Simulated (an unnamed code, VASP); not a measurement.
# BeTlH3: results and run times by method

The system is a crystal of composition BeTlH3. A relaxation of cell and atoms at the r²SCAN+rVV10 level (5 atoms, 6×6×6 k mesh) needed 6.1 min in VASP, with 1 MPI rank on an Intel Xeon (Emerald Rapids).

Starting cell: 5 atoms, space group Pm-3m, edges of 3.998 Å, angles of 90°, 12.78 Å³ per atom. Relaxation of cell and atoms, run with VASP 6.6.1. Settings: plane waves to 660 eV with PAW (Be, H, Tl_d); a 6×6×6 k mesh; no spin polarisation. r²SCAN+rVV10 took 6.1 min with 1 MPI rank on an Intel Xeon (Emerald Rapids). Result: relaxed volume 13.20 Å³/atom, no gap.

The time of r²SCAN+rVV10 includes a first relaxation with PBE, which took 36 s.

Starting cell: 10 atoms, space group P1, edges of 4.129, 7.922 and 4.008 Å, angles of 90.5°, 89.9° and 89.6°, 13.11 Å³ per atom. Relaxation of cell and atoms, run with the unnamed code. Settings: plane waves to 420 eV with PAW; a 4×2×4 k mesh; no spin polarisation; PBEsol. Result: relaxed volume 13.55 Å³/atom, gap 1.45 eV.

Each step of the r²SCAN+rVV10 run was launched with `mpirun -np 1 vasp_std > vasp.out`.

Each time is the wall time of a single run on a host shared with other jobs, which makes it rough. Gaps are read on the k mesh, which can miss the band edges. The results hold for the settings shown, and need not be converged.
